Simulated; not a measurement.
# How long does CCSD(T) take for C5H7GeP?

C5H7GeP (SMILES [GeH3][c]1ccccp1) has 14 atoms, and is taken here as neutral and with spin multiplicity 1. A run at the CCSD(T)/def2-SVP level (155 basis functions) needed 1.7 min, on 2 threads of an Intel Xeon at 2.5 GHz (Skylake/Cascade Lake). Every run below took under five minutes.

Neighbour distances include: Ge–C 1.97 Å, C–P 1.75 Å, C–C 1.39 to 1.40 Å, Ge–H 1.54 to 1.55 Å. Single points, run with an electronic-structure code. Each one ran with 2 threads of an Intel Xeon at 2.5 GHz (Skylake/Cascade Lake).

| Method | Basis | Energy (hartree) | Correlation energy (hartree) | Wall time | Notes |
| --- | --- | --- | --- | --- | --- |
| MP2 | def2-TZVPP (343 functions) | −2610.77254 | −1.20116 | 54 s | 19 frozen orbitals |
| CCSD(T) | def2-SVP (155 functions) | −2610.07423 | −1.09343 | 1.7 min | 19 frozen orbitals |

No cost ratio is given, since the runs differ in settings.

Another geometry was used too. Neighbour distances include: Ge–C 1.95 Å, C–P 1.73 to 1.74 Å, C–C 1.38 to 1.39 Å, Ge–H 1.49 to 1.50 Å. Single point, computed with an electronic-structure code. Settings: def2-SVP (155 functions); no search from other starts. r²SCAN-D4 took 5.7 s on 2 threads of an Intel Xeon at 2.5 GHz (Skylake/Cascade Lake). Result: energy −2612.42230 hartree, HOMO–LUMO gap 4.23 eV.

The CCSD(T)/def2-SVP run was launched with `dft run input.yaml --threads 2 --pin off --max-ram 5220MiB --events-out events.jsonl --progress --plain --runs-dir runs`.

Each time is the wall time of a single run on a shared host, where other jobs can slow it. The program was a development build of December 2026, and later builds may differ in speed. Unless noted, its times include a search for a lower state from other starts. Results belong to these settings; their convergence is not shown here.
